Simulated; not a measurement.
# The cost of calculations on SiNH3F

SiNH3F (SMILES [NH2+]=[SiH]F) has 6 atoms, and is taken here with a charge of +1 and with spin multiplicity 3, which need not be its ground state. A run at the PBE0/def2-TZVPD level (147 basis functions) needed 4.5 s, on 1 thread of an Intel Xeon 6975P-C (Granite Rapids). Every run below took under ten seconds.

Neighbour distances: Si–F 1.56 Å, Si–N 1.63 Å, Si–H 1.46 Å, N–H 1.02 Å. Single point, computed with an electronic-structure code. Settings: def2-TZVPD (147 functions); unrestricted. PBE0 took 4.5 s on 1 thread of an Intel Xeon 6975P-C (Granite Rapids). Result: energy −445.27196 hartree.

Another geometry was used too. Neighbour distances: Si–F 1.57 Å, Si–N 1.66 Å, Si–H 1.43 Å, N–H 1.02 Å. Single point, computed with an electronic-structure code. Settings: def2-SVP (61 functions); unrestricted; no search from other starts. r²SCAN-D4 took 1.4 s on 1 thread of an Intel Xeon 6975P-C (Granite Rapids). Result: energy −445.15972 hartree.

The PBE0/def2-TZVPD run was launched with `dft run input.yaml --threads 1 --pin off --max-ram 2610MiB --events-out events.jsonl --progress --plain --runs-dir runs`.

Each time is the wall time of a single run on a host shared with other jobs, which makes it rough. The times of the program are those of a development build of December 2026. Unless noted, its times include a search for a lower state from other starts. The results hold for the settings shown, and need not be converged.
